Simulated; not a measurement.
# The cost of calculations on CH5B2

CH5B2 has 8 atoms, and is taken here with a charge of −1 and with spin multiplicity 1. A run at the CCSD(T)/def2-TZVPPD level (196 basis functions) needed 39 s, on 2 threads of an Arm Neoverse V1. Every run below took under a minute.

Neighbour distances: B–C 1.40 to 1.59 Å, B–B 1.88 Å, C–H 1.08 Å, B–H 1.20 to 1.38 Å. Single points, run with an electronic-structure code. Settings: def2-TZVPPD (196 functions). Hardware for each run: 2 threads of an Arm Neoverse V1.

| Method | Energy (hartree) | Correlation energy (hartree) | HOMO–LUMO gap (eV) | Wall time | Notes |
| --- | --- | --- | --- | --- | --- |
| PBE-D4 | −90.67152 | – | – | 2.1 s |  |
| r²SCAN-D4 | −90.75067 | – | – | 3.7 s |  |
| B3LYP-D4 | −90.83764 | – | – | 2.8 s |  |
| PBE0-D4 | −90.69021 | – | 3.86 | 2.0 s |  |
| ωB97M-V | −90.75325 | – | – | 9.5 s |  |
| CCSD(T) | −90.57875 | −0.47591 | – | 39 s | 3 frozen orbitals |

With matching settings and hardware, r²SCAN-D4 took about 1.7 times as long as PBE-D4, ωB97M-V about 4.5 times and CCSD(T) about 18 times.

The CCSD(T) run was launched with `dft run in.yaml --threads 2 --pin off --events-out ev --progress --plain --max-ram 4352MiB`.

Times are wall-clock times, each measured once on a host shared with other jobs, which makes it rough. The program was a development build of December 2026, and later builds may differ in speed. Unless noted, its times include a search for a lower state from other starts. The results hold for the settings shown, and need not be converged.
